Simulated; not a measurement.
C8H10O at 8 levels of theory: results, times and hardware

C8H10O (SMILES CCc1ccc(O)cc1) has 19 atoms, and is taken here as neutral and with spin multiplicity 1. A run at the CCSD(T)/cc-pVDZ level (167 basis functions) finished in 88 s, on 4 threads of an AMD EPYC 7R43 (Zen 3).

Neighbour distances: C–O 1.37 Å, C–C 1.39 to 1.53 Å, O–H 0.96 Å, C–H 1.08 to 1.09 Å. Single points, computed with an electronic-structure code. Hardware for each run: 4 threads of an AMD EPYC 7R43 (Zen 3).

Method     Basis                    Energy (hartree)  Dipole (D)  Wall time  Notes
PBE-D4     def2-TZVPP               −385.77182        1.25        7.2 s      also forces
r²SCAN-D4  def2-TZVPP               −386.03103        1.29        14 s       also forces
B3LYP-D4   def2-TZVPP               −386.28602        1.31        17 s       also forces
PBE0-D4    def2-TZVPP               −385.80649        1.31        18 s       also forces
ωB97M-V    def2-TZVPP               −386.08550        1.33        38 s       also forces
B2PLYP     def2-TZVPP               −385.91590        –           26 s
MP2        cc-pVTZ (401 functions)  −385.30310        –           18 s
CCSD(T)    cc-pVDZ (167 functions)  −385.03171        –           88 s

At the same numerical settings on the same kind of machine, r²SCAN-D4/def2-TZVPP took about 1.9 times as long as PBE-D4/def2-TZVPP, and ωB97M-V/def2-TZVPP about 5.2 times. No ratio to PBE-D4/def2-TZVPP is drawn for B2PLYP/def2-TZVPP, MP2/cc-pVTZ or CCSD(T)/cc-pVDZ, since the runs differ in settings.

The CCSD(T)/cc-pVDZ run was launched with:
    dft run input.yaml --threads 4 --pin off --max-ram 11264MiB --backend cpu --events-out ev --progress --plain --runs-dir out

Each time is the wall time of a single run on a shared host, where other jobs can slow it. The program was a development build of December 2026, and later builds may differ in speed. Unless noted, its times include a search for a lower state from other starts. The results hold for the settings shown, and need not be converged.
